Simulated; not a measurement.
# What PBE and CCSD(T) cost for CH5Cl2NSi

CH5Cl2NSi (SMILES N[SiH2]C(Cl)Cl) has 10 atoms, and is taken here as neutral and with spin multiplicity 1. A run at the CCSD(T)/def2-TZVPP level (258 basis functions) finished in 2.9 min, on 4 threads of an Arm Neoverse V1. Every run below took under five minutes.

Neighbour distances include: C–Cl 1.78 Å, Si–N 1.70 Å, Si–C 1.90 Å, Si–H 1.48 Å. Single points, run with an electronic-structure code. Hardware for each run: 4 threads of an Arm Neoverse V1.

| Method | Basis | Energy (hartree) | Correlation energy (hartree) | HOMO–LUMO gap (eV) | Dipole (D) | Wall time | Notes |
| --- | --- | --- | --- | --- | --- | --- | --- |
| PBE-D4 | def2-TZVPP (258 functions) | −1305.22671 | – | 5.06 | 2.58 | 2.9 s | also forces |
| r²SCAN-D4 | def2-TZVPP (258 functions) | −1305.72599 | – | 5.59 | 2.69 | 6.0 s | also forces |
| B3LYP-D4 | def2-TZVPP (258 functions) | −1305.93412 | – | 7.00 | 2.61 | 6.0 s | also forces |
| PBE0-D4 | def2-TZVPP (258 functions) | −1305.33706 | – | 7.48 | – | 3.9 s |  |
| ωB97X-V | def2-TZVPP (258 functions) | −1305.65660 | – | 12.06 | – | 9.5 s |  |
| B2PLYP | def2-TZVPP (258 functions) | −1305.40420 | – | – | – | 6.5 s | 17 frozen orbitals |
| MP2 | def2-QZVPP (474 functions) | −1304.26723 | −0.96498 | – | – | 23 s | 17 frozen orbitals |
| CCSD(T) | def2-TZVPP (258 functions) | −1304.25001 | −0.98715 | – | – | 2.9 min | 17 frozen orbitals |

At the same numerical settings on the same kind of machine, r²SCAN-D4/def2-TZVPP took about 2.1 times as long as PBE-D4/def2-TZVPP, and B3LYP-D4/def2-TZVPP about 2.1 times. No ratio to PBE-D4/def2-TZVPP is drawn for the other higher levels, since the runs differ in settings.

The CCSD(T)/def2-TZVPP run was launched with `dft run in.yaml --threads 4 --pin off --events-out ev --progress --plain --max-ram 10444MiB`.

Times are wall-clock times, each measured once on a host shared with other jobs, which makes it rough. The program was a development build of December 2026, and later builds may differ in speed. Unless noted, its times include a search for a lower state from other starts. Results belong to these settings; their convergence is not shown here.
